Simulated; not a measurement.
# Timings for C8H12O6Si: PBE and PBE0

C8H12O6Si has 27 atoms, and is taken here with a charge of +1 and with spin multiplicity 2. A run at the PBE0-D4/def2-SVP level (274 basis functions) needed 21 s, on 4 threads of an Arm Neoverse V2. Every run below took under a minute.

Neighbour distances include: Si–O 1.70 to 1.71 Å, Si–C 1.84 Å, C–O 1.21 to 1.37 Å, C–C 1.35 to 1.51 Å. Single points, computed with an electronic-structure code. Settings: def2-SVP (274 functions); unrestricted; no search from other starts. Each one ran with 4 threads of an Arm Neoverse V2.
- PBE-D4 (started from an earlier run): 11 s; energy −1051.12673 hartree
- PBE0-D4: 21 s; energy −1051.13853 hartree

No ratio is drawn from the two times, since the runs differ in settings.

The PBE0-D4 run was launched with `dft run in.yaml --threads 4 --pin off --events-out ev --progress --plain --max-ram 6963MiB`.

Times are wall-clock times, each measured once on a host shared with other jobs, which makes it rough. The program was a development build of December 2026, and later builds may differ in speed. The results hold for the settings shown, and need not be converged.
